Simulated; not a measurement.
# What PBE and MP2 cost for Ge2F5

Ge2F5 has 7 atoms, and is taken here with a charge of −1 and with spin multiplicity 1. A run at the MP2/def2-TZVPD level (308 basis functions) took 14 s, on 4 threads of an Arm Neoverse V1, building on an earlier run. Every run below took under a minute.

Neighbour distances: Ge–Ge 2.68 Å, Ge–F 1.78 to 1.82 Å. Single points, run with an electronic-structure code. Settings: def2-TZVPD (308 functions); no search from other starts; started from an earlier run. Each one ran with 4 threads of an Arm Neoverse V1.

| Method | Energy (hartree) | Correlation energy (hartree) | HOMO–LUMO gap (eV) | Wall time | Notes |
| --- | --- | --- | --- | --- | --- |
| PBE-D4 | −4652.70924 | – | 3.76 | 6.0 s | also forces |
| B97M-V | −4652.82183 | – | 4.14 | 16 s |  |
| r²SCAN-D4 | −4653.57069 | – | 4.19 | 9.5 s |  |
| BHLYP-D4 | −4653.57120 | – | 7.19 | 13 s |  |
| PBE0-D4 | −4652.79090 | – | 5.52 | 11 s |  |
| MP2 | −4650.21711 | −1.76413 | – | 14 s | 23 frozen orbitals |

No ratio to PBE-D4 is drawn for the higher levels, since the runs differ in settings.

The MP2 run was launched with `dft run in.yaml --threads 4 --pin off --events-out ev --progress --plain --max-ram 4787MiB`.

Times are wall-clock times, each measured once on a shared host, where other jobs can slow it. The program was a development build of December 2026, and later builds may differ in speed. Results belong to these settings; their convergence is not shown here.
